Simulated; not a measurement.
# How long does r²SCAN take for YbB6?

The system is a crystal of composition YbB6. A run at the r²SCAN level (7 atoms, 10×10×10 k mesh) needed 29 s, on 1 thread of an Arm Neoverse N1. Every run below took under five minutes.

Cell: 7 atoms, space group Im-3m, edges of 4.333 Å, angles of 109.5°, 8.95 Å³ per atom. Single points with forces and stress, computed with an electronic-structure code. Settings: a 10×10×10 k mesh; no spin polarisation. Each run used 1 thread of an Arm Neoverse N1.

| Method | Basis | Gap (eV) | Pressure (GPa) | Wall time | Notes |
| --- | --- | --- | --- | --- | --- |
| PBE | PAW, 420 eV | none | 0.0 | 76 s | also bands on a path, DOS, Bader charges and populations |
| r²SCAN | PAW, 500 eV | none | −0.6 | 29 s |  |

No cost ratio is given, since the runs differ in settings.

The r²SCAN run was launched with `dft run input.yaml --threads 1 --pin off --max-ram 2560MiB --backend cpu --events-out ev --progress --plain --runs-dir out`.

Times are wall-clock times, each measured once on a host shared with other jobs, which makes it rough. The program was a development build of December 2026, and later builds may differ in speed. The results hold for the settings shown, and need not be converged.
